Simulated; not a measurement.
# ScAlAs2: results and run times by method

The system is a crystal of composition ScAlAs2. A run at the r²SCAN level (4 atoms, 8×8×8 k mesh) finished in 5.4 s, on 2 threads of an Intel Xeon 6975P-C (Granite Rapids). Every run below took under a minute.

Cell: 4 atoms, space group R-3m, edges of 6.576 Å, angles of 33.6°, 19.35 Å³ per atom. Single points with forces, stress and bands on a path, computed with an electronic-structure code. Settings: an 8×8×8 k mesh; no spin polarisation. Each run used 2 threads of an Intel Xeon 6975P-C (Granite Rapids).

| Method | Basis | Gap (eV) | Pressure (GPa) | Largest force (eV/Å) | Wall time |
| --- | --- | --- | --- | --- | --- |
| PBE | PAW, 420 eV | none | 1.2 | 0.051 | 3.7 s |
| r²SCAN | PAW, 500 eV | none | 0.0 | 0.001 | 5.4 s |

No cost ratio is given, since the runs differ in settings.

Starting cell: 4 atoms, space group R-3m, edges of 6.654 Å, angles of 33.2°, 19.63 Å³ per atom. Relaxation of cell and atoms, run with an electronic-structure code. Settings: plane waves to 500 eV with PAW; an 8×8×8 k mesh; no spin polarisation. r²SCAN took 19 s on 2 threads of an Intel Xeon 6975P-C (Granite Rapids). Result: relaxed volume 19.35 Å³/atom, no gap.

The r²SCAN (single point) run was launched with `dft run input.yaml --threads 2 --pin off --max-ram 2211MiB --backend cpu --events-out ev --progress --plain --runs-dir out`.

Times are wall-clock times, each measured once on a shared host, where other jobs can slow it. The program was a development build of December 2026, and later builds may differ in speed. The results hold for the settings shown, and need not be converged.
